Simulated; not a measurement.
# What PBE and B2PLYP cost for In3

In3 has 3 atoms, and is taken here as neutral and with spin multiplicity 2. A run at the B2PLYP/def2-TZVP level (150 basis functions) took 26 s, on 2 threads of an AMD EPYC 7R43 (Zen 3), building on an earlier run.

No bond of normal length joins In, In and In, which come within 3.64 Å. Single points, run with an electronic-structure code. Settings: def2-TZVP (150 functions); unrestricted; no search from other starts; core potential; started from an earlier run. Each run used 2 threads of an AMD EPYC 7R43 (Zen 3).
- PBE-D4: 39 s; energy −570.44572 hartree
- r²SCAN-D4: 36 s; energy −570.63192 hartree
- B3LYP-D4: 52 s; energy −570.64435 hartree
- BHLYP-D4: 33 s; energy −570.20236 hartree
- PBE0-D4: 30 s; energy −570.42701 hartree
- B2PLYP (12 frozen orbitals): 26 s; energy −569.77941 hartree

No ratio to PBE-D4 is drawn for the higher levels, because of a start from an earlier run. ⟨S²⟩ of the unrestricted determinant reaches 1.65, against 0.75 for a pure spin state.

The B2PLYP run was launched with `dft run in.yaml --threads 2 --pin off --events-out ev --progress --plain --max-ram 4352MiB`.

Each time is the wall time of a single run on a shared host, where other jobs can slow it. The times of the program are those of a development build of December 2026. The results hold for the settings shown, and need not be converged.
